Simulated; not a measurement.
# How long does CCSD(T) take for C4H13AlN2?

C4H13AlN2 has 20 atoms, and is taken here as neutral and with spin multiplicity 1. A run at the CCSD(T)/def2-SVP level (156 basis functions) needed 97 s, on 8 threads of an AMD EPYC (Zen 3). Every run below took under five minutes.

Neighbour distances: Al–N 1.79 Å, C–N 1.44 Å, Al–H 1.58 Å, C–H 1.10 to 1.11 Å. Single points, run with an electronic-structure code. Each run used 8 threads of an AMD EPYC (Zen 3).

| Method | Basis | Energy (hartree) | Dipole (D) | Wall time | Notes |
| --- | --- | --- | --- | --- | --- |
| LDA | def2-TZVPP | −508.85647 | 0.91 | 17 s | also forces |
| PBE-D4 | def2-TZVPP | −511.84083 | 0.88 | 21 s | also forces |
| B97M-V | def2-TZVPP | −512.25844 | 0.92 | 38 s | also forces |
| r²SCAN-D4 | def2-TZVPP | −512.14094 | 0.88 | 24 s | also forces |
| B3LYP-D4 | def2-TZVPP | −512.39139 | 0.82 | 32 s | also forces |
| PBE0-D4 | def2-TZVPP | −511.89853 | 0.82 | 29 s | also forces |
| ωB97M-V | def2-TZVPP | −512.17012 | 0.82 | 60 s | also forces |
| PBE-QIDH | def2-TZVPP | −511.76318 | – | 49 s |  |
| MP2 | def2-TZVPP | −511.21036 | – | 42 s |  |
| CCSD(T) | def2-SVP (156 functions) | −510.71495 | – | 97 s |  |

At the same numerical settings on the same kind of machine, PBE0-D4/def2-TZVPP took about 0.77 times as long as B97M-V/def2-TZVPP. A ratio under one can come from fewer iterations or a quieter host. No ratio to B97M-V/def2-TZVPP is drawn for the other higher levels, because of different settings or possibly different loads on the hosts.

The CCSD(T)/def2-SVP run was launched with `dft run input.yaml --threads 8 --pin off --max-ram 18432MiB --backend cpu --events-out ev --progress --plain --runs-dir out`.

Each time is the wall time of a single run on a shared host, where other jobs can slow it. The program was a development build of December 2026, and later builds may differ in speed. Unless noted, its times include a search for a lower state from other starts. Results belong to these settings; their convergence is not shown here.
